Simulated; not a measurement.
# AuCl2 at 10 levels of theory: results, times and hardware

AuCl2 has 3 atoms, and is taken here as neutral and with spin multiplicity 4, which need not be its ground state. A run at the CCSD(T)/def2-TZVPP level (140 basis functions) took 41 s, on 4 threads of an Arm Neoverse V1, building on an earlier run. Every run below took under a minute.

Neighbour distances: Au–Cl 2.36 to 2.37 Å. Single points, run with an electronic-structure code. Settings: unrestricted; core potential; started from an earlier run. Hardware for each run: 4 threads of an Arm Neoverse V1.

| Method | Basis | Energy (hartree) | Correlation energy (hartree) | Wall time | Notes |
| --- | --- | --- | --- | --- | --- |
| BLYP-D4 | def2-TZVP (114 functions) | −1056.06510 | – | 3.2 s | no search from other starts |
| PBE-D4 | def2-TZVP (114 functions) | −1055.74383 | – | 3.2 s | no search from other starts |
| r²SCAN-D4 | def2-TZVP (114 functions) | −1056.06903 | – | 8.5 s | no search from other starts |
| HF | def2-TZVP (114 functions) | −1053.71281 | – | 2.6 s | no search from other starts |
| PBE0-D4 | def2-TZVP (114 functions) | −1055.74622 | – | 9.5 s |  |
| ωB97X-V | def2-TZVP (114 functions) | −1055.85656 | – | 20 s | no search from other starts |
| B2PLYP | def2-TZVP (114 functions) | −1055.58350 | – | 5.5 s | 10 frozen orbitals; no search from other starts |
| MP2 | def2-TZVP (114 functions) | −1054.46809 | −0.75529 | 2.9 s | 10 frozen orbitals; no search from other starts |
| RPA@PBE | def2-TZVP (114 functions) | −1054.82643 | −1.21243 | 2.5 s | 10 frozen orbitals; no search from other starts |
| CCSD(T) | def2-TZVPP (140 functions) | −1054.70655 | −0.99090 | 41 s | 10 frozen orbitals; no search from other starts |

No ratio to PBE-D4/def2-TZVP is drawn for the higher levels, because of different settings or a start from an earlier run.

The CCSD(T)/def2-TZVPP run was launched with `dft run in.yaml --threads 4 --pin off --events-out ev --progress --plain --max-ram 3916MiB`.

Each time is the wall time of a single run on a shared host, where other jobs can slow it. The program was a development build of December 2026, and later builds may differ in speed. Unless noted, its times include a search for a lower state from other starts. Results belong to these settings; their convergence is not shown here.
